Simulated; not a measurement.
# HfSiH4OClF3: results and run times by method

HfSiH4OClF3 has 11 atoms, and is taken here as neutral and with spin multiplicity 1. A geometry optimisation at the BHLYP-D4/def2-SVP level (144 basis functions) finished in 73 s, on 4 threads of an Arm Neoverse V2. Every run below took under five minutes.

Neighbour distances at the start include: Hf–Cl 2.48 Å, Hf–F 1.89 to 1.90 Å, Si–O 1.67 Å, Si–H 1.48 Å. No bond of normal length joins HfClF3 and SiH4O, which come within 2.57 Å. Geometry optimisation, computed with an electronic-structure code. Settings: def2-SVP (144 functions); core potential. BHLYP-D4 took 73 s on 4 threads of an Arm Neoverse V2. Result: energy −1174.50164 hartree, dipole 5.53 D.

Neighbour distances at the start include: Hf–Cl 2.49 Å, Hf–F 1.91 Å, Si–O 1.70 Å, Si–H 1.50 to 1.51 Å. No bond of normal length joins HfClF3 and SiH4O, which come within 2.57 Å. Geometry optimisation, run with an electronic-structure code. Settings: def2-SVP (144 functions); core potential. revPBE took 25 s on 4 threads of an Arm Neoverse V2. Result: energy −1174.50550 hartree, dipole 5.13 D.

The BHLYP-D4 run was launched with `dft run input.yaml --threads 4 --pin off --max-ram 5120MiB --backend cpu --events-out ev --progress --plain --runs-dir out`.

Times are wall-clock times, each measured once on a host shared with other jobs, which makes it rough. The program was a development build of December 2026, and later builds may differ in speed. Unless noted, its times include a search for a lower state from other starts. Results belong to these settings; their convergence is not shown here.
